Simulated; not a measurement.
# The cost of calculations on AlSi2NH8

AlSi2NH8 (SMILES N[SiH]([AlH2])[SiH3]) has 12 atoms, and is taken here as neutral and with spin multiplicity 1. A run at the CCSD(T)/def2-TZVPP level (269 basis functions) took 2.1 min, on 4 threads of an Arm Neoverse V1. Every run below took under five minutes.

Neighbour distances include: Si–Si 2.35 Å, Al–Si 2.47 Å, Si–N 1.74 Å, Si–H 1.49 to 1.50 Å. Single points, computed with an electronic-structure code. Hardware for each run: 4 threads of an Arm Neoverse V1.

| Method | Basis | Energy (hartree) | Correlation energy (hartree) | HOMO–LUMO gap (eV) | Dipole (D) | Wall time | Notes |
| --- | --- | --- | --- | --- | --- | --- | --- |
| PBE-D4 | def2-TZVPP (269 functions) | −880.51331 | – | 2.59 | 1.50 | 3.0 s | also forces |
| r²SCAN-D4 | def2-TZVPP (269 functions) | −880.90894 | – | 3.03 | 1.50 | 6.0 s | also forces |
| B3LYP-D4 | def2-TZVPP (269 functions) | −881.11347 | – | 4.06 | 1.47 | 6.0 s | also forces |
| PBE0-D4 | def2-TZVPP (269 functions) | −880.60281 | – | 4.42 | – | 3.7 s |  |
| ωB97X-V | def2-TZVPP (269 functions) | −880.87476 | – | 8.49 | – | 10 s |  |
| B2PLYP | def2-TZVPP (269 functions) | −880.61061 | – | – | – | 7.0 s | 16 frozen orbitals |
| MP2 | def2-QZVPP (507 functions) | −879.55959 | −0.58893 | – | – | 26 s | 16 frozen orbitals |
| CCSD(T) | def2-TZVPP (269 functions) | −879.57857 | −0.63593 | – | – | 2.1 min | 16 frozen orbitals |

On like hardware and at like settings, r²SCAN-D4/def2-TZVPP took about 2.0 times as long as PBE-D4/def2-TZVPP, and B3LYP-D4/def2-TZVPP about 2.0 times. No ratio to PBE-D4/def2-TZVPP is drawn for the other higher levels, since the runs differ in settings.

The CCSD(T)/def2-TZVPP run was launched with `dft run in.yaml --threads 4 --pin off --events-out ev --progress --plain --max-ram 10444MiB`.

Each time is the wall time of a single run on a host shared with other jobs, which makes it rough. The times of the program are those of a development build of December 2026. Unless noted, its times include a search for a lower state from other starts. Results belong to these settings; their convergence is not shown here.
